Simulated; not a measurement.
Timings for C4H8O2Se: r²SCAN and PBE0

C4H8O2Se (SMILES CC(C[SeH])C(=O)O) has 15 atoms, and is taken here as neutral and with spin multiplicity 3, which need not be its ground state. A run at the PBE0/def2-SVPD level (231 basis functions) took 21 s, on 4 threads of an Intel Xeon Platinum 8175M (Skylake).

Neighbour distances include: C–Se 1.97 Å, C–O 1.21 to 1.36 Å, C–C 1.52 to 1.54 Å, Se–H 1.47 Å. Single point, run with an electronic-structure code. Settings: def2-SVPD (231 functions); unrestricted. PBE0 took 21 s on 4 threads of an Intel Xeon Platinum 8175M (Skylake). Result: energy −2707.97166 hartree.

Another geometry was used too. Neighbour distances include: C–Se 1.97 Å, C–O 1.20 to 1.34 Å, C–C 1.52 to 1.53 Å, Se–H 1.44 Å. Single point, computed with an electronic-structure code. Settings: def2-SVP (156 functions); unrestricted; no search from other starts. r²SCAN-D4 took 4.5 s on 4 threads of an Intel Xeon Platinum 8175M (Skylake). Result: energy −2708.39063 hartree.

The PBE0/def2-SVPD run was launched with:
    dft run input.yaml --threads 4 --pin off --max-ram 7830MiB --events-out events.jsonl --progress --plain --runs-dir runs

Times are wall-clock times, each measured once on a shared host, where other jobs can slow it. The times of the program are those of a development build of December 2026. Unless noted, its times include a search for a lower state from other starts. The results hold for the settings shown, and need not be converged.
